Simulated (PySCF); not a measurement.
What revPBE and HSE06 cost for C2H11OPSi3

C2H11OPSi3 (SMILES CC1[SiH2]O[SiH2]P[SiH2]1) has 18 atoms, and is taken here as neutral and with spin multiplicity 1. An NMR calculation at the HSE06/pcSseg-1 level (202 basis functions) finished in 80 s in PySCF, on 1 thread of an Arm Neoverse V1. Every run below took under five minutes.

Neighbour distances include: Si–P 2.24 Å, Si–O 1.62 to 1.63 Å, Si–C 1.91 Å, C–C 1.53 Å. NMR calculations, run with PySCF 2.14.0 (with in-house routines). Settings: pcSseg-1 (202 functions); density fitting. Each run used 1 thread of an Arm Neoverse V1.

Method  Mean C shielding (ppm)  Mean H shielding (ppm)  HOMO–LUMO gap (eV)  Wall time
revPBE  173.6                   28.45                   4.94                53 s
HSE06   178.6                   28.51                   6.05                80 s

On like hardware and at like settings, HSE06 took about 1.5 times as long as revPBE.

Each time is the wall time of a single run on a host shared with other jobs, which makes it rough. The results hold for the settings shown, and need not be converged.
